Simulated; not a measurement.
# How long does MP2 take for Mo2H4O8?

Mo2H4O8 has 14 atoms, and is taken here as neutral and with spin multiplicity 1. A run at the MP2/def2-TZVP level (352 basis functions) took 15 s, on 4 threads of an Intel Xeon 6975P-C (Granite Rapids), building on an earlier run. Every run below took under a minute.

Neighbour distances include: Mo–Mo 3.81 Å, Mo–O 1.67 to 2.58 Å, O–O 1.40 to 1.43 Å, Mo–H 1.67 to 1.70 Å. Single points, computed with an electronic-structure code. Settings: def2-TZVP (352 functions); no search from other starts; core potential; started from an earlier run. Each one ran with 4 threads of an Intel Xeon 6975P-C (Granite Rapids).

| Method | Energy (hartree) | Correlation energy (hartree) | HOMO–LUMO gap (eV) | Dipole (D) | Wall time | Notes |
| --- | --- | --- | --- | --- | --- | --- |
| PBE-D4 | −740.46905 | – | 1.07 | 5.48 | 5.5 s | also forces |
| r²SCAN-D4 | −740.77481 | – | 1.34 | – | 8.0 s |  |
| HSE06-D4 | −740.24421 | – | 2.54 | – | 9.5 s |  |
| PBE0-D4 | −740.27056 | – | 3.33 | – | 10 s |  |
| ωB97X-V | −740.61065 | – | 7.95 | – | 21 s |  |
| MP2 | −739.38314 | −3.01287 | – | – | 15 s | 8 frozen orbitals |

No ratio to PBE-D4 is drawn for the higher levels, since the runs differ in settings.

The MP2 run was launched with `dft run in.yaml --threads 4 --pin off --events-out ev --progress --plain --max-ram 4787MiB`.

Each time is the wall time of a single run on a shared host, where other jobs can slow it. The program was a development build of December 2026, and later builds may differ in speed. The results hold for the settings shown, and need not be converged.
